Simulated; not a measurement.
How long does HSE06 take for NaTiS2?

The system is a crystal of composition NaTiS2. A run at the HSE06 level (4 atoms, 6×6×6 k mesh) finished in 3.9 min, on 4 threads of an Intel Xeon at 2.5 GHz (Skylake/Cascade Lake). Every run below took under five minutes.

Cell: 4 atoms, space group R3m, edges of 7.087 Å, angles of 28.7°, 18.14 Å³ per atom. Single points with forces, run with an electronic-structure code. Settings: no spin polarisation.

Method  Basis        k mesh  Gap (eV)  Pressure (GPa)  Largest force (eV/Å)  Wall time  Hardware                                                 Notes
PBE     PAW, 420 eV  9×9×9   none      0.9             0.029                 8.5 s      2 threads, Arm Neoverse V1                               also stress and fields on a grid
HSE06   PAW, 600 eV  6×6×6   none      –               0.315                 3.9 min    4 threads, Intel Xeon at 2.5 GHz (Skylake/Cascade Lake)

No ratio is drawn from the two times, since the runs differ in hardware and settings.

Starting cell: 4 atoms, space group R3m, edges of 3.364, 3.364 and 7.306 Å, angles of 103.3°, 103.3° and 60°, 17.25 Å³ per atom. Relaxation of cell and atoms, run with an electronic-structure code. Settings: plane waves to 500 eV with PAW; a 6×6×6 k mesh; no spin polarisation. r²SCAN took 96 s on 1 thread of an Arm Neoverse V1. Result: relaxed volume 18.27 Å³/atom, no gap.

The HSE06 run was launched with:
    dft run input.yaml --threads 4 --pin off --max-ram 12288MiB --backend cpu --events-out ev --progress --plain --runs-dir out

Each time is the wall time of a single run on a host shared with other jobs, which makes it rough. The program was a development build of December 2026, and later builds may differ in speed. The results hold for the settings shown, and need not be converged.
